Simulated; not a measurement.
# BeTlH3: results and run times by method

The system is a crystal of composition BeTlH3. A relaxation of cell and atoms at the r²SCAN+rVV10 level (10 atoms, 6×6×6 k mesh) finished in 52 s, on 4 threads of an Intel Xeon Platinum 8375C (Ice Lake). Every run below took under a minute.

Starting cell: 10 atoms, space group R-3, edges of 7.956 Å, angles of 30.3°, 11.36 Å³ per atom. Relaxation of cell and atoms, computed with an electronic-structure code. Further output: fields on a grid. Settings: plane waves to 500 eV with PAW; a 6×6×6 k mesh; no spin polarisation. r²SCAN+rVV10 took 52 s on 4 threads of an Intel Xeon Platinum 8375C (Ice Lake). Result: relaxed volume 11.56 Å³/atom, gap 0.99 eV.

Starting cell: 10 atoms, space group R-3, edges of 6.035 Å, angles of 53°, 13.01 Å³ per atom. Relaxation of cell and atoms, run with an electronic-structure code. Further output: fields on a grid. Settings: plane waves to 420 eV with PAW; a 6×6×6 k mesh; no spin polarisation. PBEsol took 44 s on 4 threads of an Intel Xeon Platinum 8375C (Ice Lake). Result: relaxed volume 11.36 Å³/atom, gap 0.66 eV.

The r²SCAN+rVV10 run was launched with `dft run input.yaml --threads 4 --pin off --max-ram 4608MiB --backend cpu --events-out ev --progress --plain --runs-dir out`.

Each time is the wall time of a single run on a host shared with other jobs, which makes it rough. The times of the program are those of a development build of December 2026. Gaps are read on the k mesh, which can miss the band edges. Results belong to these settings; their convergence is not shown here.
